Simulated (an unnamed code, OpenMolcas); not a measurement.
How long does CCSD(T) take for CH2STe?

CH2STe (SMILES S=C[TeH]) has 5 atoms, and is taken here as neutral and with spin multiplicity 1. A run at the CCSD(T)/def2-TZVPP level (151 basis functions) finished in 18 s in the unnamed code, on 2 threads of an Intel Xeon 6975P-C (Granite Rapids).

Neighbour distances: C–Te 2.08 Å, C–S 1.61 Å, Te–H 1.66 Å, C–H 1.09 Å. Single points, run with the unnamed code. Settings: def2-TZVPP (151 functions); core potential. Each run used 2 threads of an Intel Xeon 6975P-C (Granite Rapids).

Method     Energy (hartree)  Correlation energy (hartree)  HOMO–LUMO gap (eV)  Wall time  Notes
PBE-D4     −705.29778        –                             –                   1.1 s
r²SCAN-D4  −705.57282        –                             –                   2.0 s
B3LYP-D4   −705.63380        –                             –                   1.8 s
PBE0-D4    −705.34281        –                             4.16                1.7 s
ωB97M-V    −705.44440        –                             –                   4.8 s
CCSD(T)    −704.37702        −0.82926                      –                   18 s       10 frozen orbitals

With matching settings and hardware, r²SCAN-D4 took about 1.8 times as long as PBE-D4, ωB97M-V about 4.3 times and CCSD(T) about 16 times.

Another geometry was used too. Neighbour distances: C–Te 2.10 Å, C–S 1.61 Å, Te–H 1.64 Å, C–H 1.08 Å. Single points, computed with OpenMolcas 26.06. Each run used 1 thread of an Arm Neoverse V1.

Method  Basis                    Energy (hartree)  Correlation energy (hartree)  HOMO–LUMO gap (eV)  Dipole (D)  Notes
SVWN5   3-21G (57 functions)     −7013.16445       –                             2.22                2.95        also forces
HF      def2-SVP (68 functions)  −703.34914        –                             10.16               2.43        core potential; also forces
PBE0    def2-SVP (68 functions)  −705.14308        –                             4.19                2.32        core potential; also forces
B2PLYP  3-21G (57 functions)     −7019.69252       –                             –                   –           24 frozen orbitals
MP2     def2-SVP (68 functions)  −703.73386        −0.38472                      –                   –           10 frozen orbitals; core potential
CISD    def2-SVP (68 functions)  −703.71008        −0.36094                      –                   –           10 frozen orbitals; core potential

The CCSD(T)/def2-TZVPP run was launched with:
    dft run in.yaml --threads 2 --pin off --events-out ev --progress --plain --max-ram 4352MiB

Times are wall-clock times, each measured once on a shared host, where other jobs can slow it. The unnamed code was a development build of December 2026, and later builds may differ in speed. Unless noted, its times include a search for a lower state from other starts. Results belong to these settings; their convergence is not shown here.
